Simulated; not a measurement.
# C2H6O2: results and run times by method

C2H6O2 (SMILES C[C](O)[OH2+]) has 10 atoms, and is taken here with a charge of +1 and with spin multiplicity 2. A run at the CCSD(T)/def2-SVP level (86 basis functions) needed 14 s, on 2 threads of an Arm Neoverse V1. Every run below took under a minute.

Neighbour distances: C–O 1.30 to 1.61 Å, C–C 1.48 Å, O–H 0.98 Å, C–H 1.10 to 1.11 Å. Single points, run with an electronic-structure code. Settings: unrestricted. Each run used 2 threads of an Arm Neoverse V1.
- PBE0 (def2-TZVPD, 208 functions; also forces): 6.6 s; energy −229.75334 hartree
- MP2 (def2-TZVPP, 208 functions; 4 frozen orbitals): 4.5 s; energy −229.51844 hartree, correlation energy −0.78904 hartree
- CCSD(T) (def2-SVP, 86 functions; 4 frozen orbitals): 14 s; energy −229.13909 hartree, correlation energy −0.68483 hartree

No ratio to PBE0/def2-TZVPD is drawn for MP2/def2-TZVPP or CCSD(T)/def2-SVP, since the runs differ in settings.

Another geometry was used too. Neighbour distances: C–O 1.35 to 1.47 Å, C–C 1.47 Å, O–H 0.97 to 0.99 Å, C–H 1.09 to 1.10 Å. Single point, run with an electronic-structure code. Settings: def2-SVP (86 functions); unrestricted; no search from other starts. r²SCAN-D4 took 2.3 s on 2 threads of an Arm Neoverse V1. Result: energy −229.61313 hartree.

The CCSD(T)/def2-SVP run was launched with `dft run input.yaml --threads 2 --pin off --max-ram 4350MiB --events-out events.jsonl --progress --plain --runs-dir runs`.

Each time is the wall time of a single run on a host shared with other jobs, which makes it rough. The program was a development build of December 2026, and later builds may differ in speed. Unless noted, its times include a search for a lower state from other starts. The results hold for the settings shown, and need not be converged.
